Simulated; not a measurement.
# LuSe2 at 3 levels of theory: results, times and hardware

The system is a crystal of composition LuSe2. A run at the r²SCAN level (3 atoms, 10×10×10 k mesh) took 30 s, on 2 threads of an Arm Neoverse V2. Every run below took under a minute.

Cell: 3 atoms, space group R-3m, edges of 6.344 Å, angles of 37.6°, 28.45 Å³ per atom. Single points with forces, stress and populations, run with an electronic-structure code. Settings: a 10×10×10 k mesh; no spin polarisation. Each run used 2 threads of an Arm Neoverse V2.

| Method | Basis | Gap (eV) | Pressure (GPa) | Largest force (eV/Å) | Wall time | Notes |
| --- | --- | --- | --- | --- | --- | --- |
| LDA | PAW, 420 eV | none | −4.6 | 0.328 | 9.6 s |  |
| PBEsol | PAW, 420 eV | none | −2.7 | 0.170 | 9.8 s |  |
| r²SCAN | PAW, 500 eV | none | −1.0 | 0.144 | 30 s | also fields on a grid |

No ratio to LDA is drawn for r²SCAN, since the runs differ in settings.

The r²SCAN run was launched with `dft run input.yaml --threads 2 --pin off --max-ram 2662MiB --backend cpu --events-out ev --progress --plain --runs-dir out`.

Each time is the wall time of a single run on a shared host, where other jobs can slow it. The times of the program are those of a development build of December 2026. The results hold for the settings shown, and need not be converged.
